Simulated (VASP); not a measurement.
# Au2Pb: results and run times by method

The system is a crystal of composition Au2Pb. A relaxation of cell and atoms at the SCAN level (6 atoms, 5×5×5 k mesh) needed 13 min in VASP, with 1 MPI rank on an Intel Xeon 6975P-C (Granite Rapids).

Starting cell: 6 atoms, space group Fd-3m, edges of 5.605 Å, angles of 60°, 20.75 Å³ per atom. Relaxations of cell and atoms, run with VASP 6.6.1. Settings: plane waves to 600 eV with PAW (Au, Pb_d); no spin polarisation. Each one ran with 1 MPI rank on an Intel Xeon 6975P-C (Granite Rapids).

| Method | k mesh | Relaxed volume (Å³/atom) | Gap (eV) | Wall time |
| --- | --- | --- | --- | --- |
| PBEsol+rVV10 | 6×6×6 | 20.80 | none | 8.3 min |
| RPBE-D3(BJ) | 6×6×6 | 17.63 | none | 6.6 min |
| SCAN | 5×5×5 | 21.15 | – | 13 min |

No ratio to PBEsol+rVV10 is drawn for SCAN, since the runs differ in settings.

The SCAN run was launched with `mpirun -np 1 vasp_std > vasp.out`.

Times are wall-clock times, each measured once on a host shared with other jobs, which makes it rough. Results belong to these settings; their convergence is not shown here.
